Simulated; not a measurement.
# CH4FS at 12 levels of theory: results, times and hardware

CH4FS has 7 atoms, and is taken here with a charge of −1 and with spin multiplicity 1. A run at the CCSD(T)/def2-TZVPPD level (196 basis functions) took 67 s, on 2 threads of an Arm Neoverse V1.

Neighbour distances: C–S 1.82 Å, F–H 1.01 Å, C–H 1.10 Å. No bond of normal length joins HF and CH3S, which come within 1.89 Å. The geometry need not be a minimum. Single points, run with an electronic-structure code. Hardware for each run: 2 threads of an Arm Neoverse V1.

| Method | Basis | Energy (hartree) | Correlation energy (hartree) | HOMO–LUMO gap (eV) | Wall time | Notes |
| --- | --- | --- | --- | --- | --- | --- |
| BLYP-D4 | def2-TZVPPD (196 functions) | −538.65958 | – | – | 2.3 s |  |
| PBE-D4 | def2-TZVPPD (196 functions) | −538.36591 | – | – | 1.9 s |  |
| B97M-V | def2-TZVPPD (196 functions) | −538.54020 | – | – | 9.0 s |  |
| r²SCAN-D4 | def2-TZVPPD (196 functions) | −538.58776 | – | – | 4.2 s |  |
| HF | STO-3G (23 functions) | −530.72857 | – | – | 0.10 s |  |
| B3LYP-D4 | def2-TZVPPD (196 functions) | −538.71732 | – | – | 3.8 s |  |
| PBE0-D4 | def2-TZVPPD (196 functions) | −538.40071 | – | 4.62 | 2.7 s |  |
| ωB97M-V | def2-TZVPPD (196 functions) | −538.60448 | – | – | 10 s |  |
| B2PLYP | def2-TZVPPD (196 functions) | −538.46433 | – | – | 5.0 s | 7 frozen orbitals |
| MP2 | def2-QZVPPD (340 functions) | −537.98879 | −0.70719 | – | 19 s | 7 frozen orbitals |
| RPA@PBE | def2-TZVPPD (196 functions) | −538.28268 | −1.05366 | – | 4.9 s | 7 frozen orbitals |
| CCSD(T) | def2-TZVPPD (196 functions) | −537.97509 | −0.70988 | – | 67 s | 7 frozen orbitals |

With matching settings and hardware, B2PLYP/def2-TZVPPD took about 2.6 times as long as PBE-D4/def2-TZVPPD, RPA@PBE/def2-TZVPPD about 2.5 times and CCSD(T)/def2-TZVPPD about 34 times. No ratio to PBE-D4/def2-TZVPPD is drawn for MP2/def2-QZVPPD, since the runs differ in settings.

The CCSD(T)/def2-TZVPPD run was launched with `dft run in.yaml --threads 2 --pin off --events-out ev --progress --plain --max-ram 4352MiB`.

Each time is the wall time of a single run on a shared host, where other jobs can slow it. The program was a development build of December 2026, and later builds may differ in speed. Unless noted, its times include a search for a lower state from other starts. The results hold for the settings shown, and need not be converged.
